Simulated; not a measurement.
# Timings for BaH16O8: PBE and PBE0

BaH16O8 has 25 atoms, and is taken here with a charge of +2 and with spin multiplicity 1. A geometry optimisation at the PBE0-D4/def2-TZVP level (384 basis functions) took 3.7 min, on 8 threads of an AMD EPYC (Zen 3). Every run below took under five minutes.

Neighbour distances at the start: Ba–O 2.78 to 2.79 Å, O–H 0.98 Å. Geometry optimisation, run with an electronic-structure code. Settings: def2-TZVP (384 functions); core potential. PBE0-D4 took 3.7 min on 8 threads of an AMD EPYC (Zen 3). Result: energy −636.29545 hartree.

Neighbour distances at the start: Ba–O 2.45 to 2.50 Å, O–H 0.96 Å. Geometry optimisation, run with an electronic-structure code. Settings: def2-SVP (222 functions); core potential. PBE-D4 took 54 s on 8 threads of an AMD EPYC (Zen 3). Result: energy −635.54005 hartree.

The PBE0-D4/def2-TZVP run was launched with `dft run input.yaml --threads 8 --pin off --max-ram 22528MiB --backend cpu --events-out ev --progress --plain --runs-dir out`.

Times are wall-clock times, each measured once on a shared host, where other jobs can slow it. The program was a development build of December 2026, and later builds may differ in speed. Unless noted, its times include a search for a lower state from other starts. Results belong to these settings; their convergence is not shown here.
